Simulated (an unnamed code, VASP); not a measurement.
# Timings for EuAs: HSE06

The system is a crystal of composition EuAs. A run at the HSE06 level (2 atoms, 3×3×3 k mesh) took 32 min in VASP, with 1 MPI rank on an Intel Xeon 6975P-C (Granite Rapids).

Starting cell: 2 atoms, space group Fm-3m, edges of 4.241 Å, angles of 60°, 26.97 Å³ per atom. Relaxation of cell and atoms, run with the unnamed code. Further output: DOS, Bader charges, populations and fields on a grid. Settings: plane waves to 500 eV with fully relativistic PAW; a 7×7×7 k mesh; noncollinear spin; symmetry off; started from an earlier run; r²SCAN+U+SOC (U = 3.6 eV on Eu). Result: relaxed volume 25.68 Å³/atom, no gap.

Another cell: 2 atoms, space group Fm-3m, edges of 4.271 Å, angles of 60°, 27.54 Å³ per atom. Single point with populations, computed with VASP 6.6.1. Settings: plane waves to 520 eV with PAW (As, Eu); a 3×3×3 k mesh; spin-polarised. HSE06 took 32 min with 1 MPI rank on an Intel Xeon 6975P-C (Granite Rapids). Result: no gap, pressure 1.3 GPa, net moment 6.79 μB.

The time of HSE06 includes a first step with PBE, which took 13 s.

Each step of the HSE06 run was launched with `mpirun -np 1 vasp_std > vasp.out`.

Each time is the wall time of a single run on a host shared with other jobs, which makes it rough. The 3×3×3 mesh is coarse, and a denser one would cost more. Results belong to these settings; their convergence is not shown here.
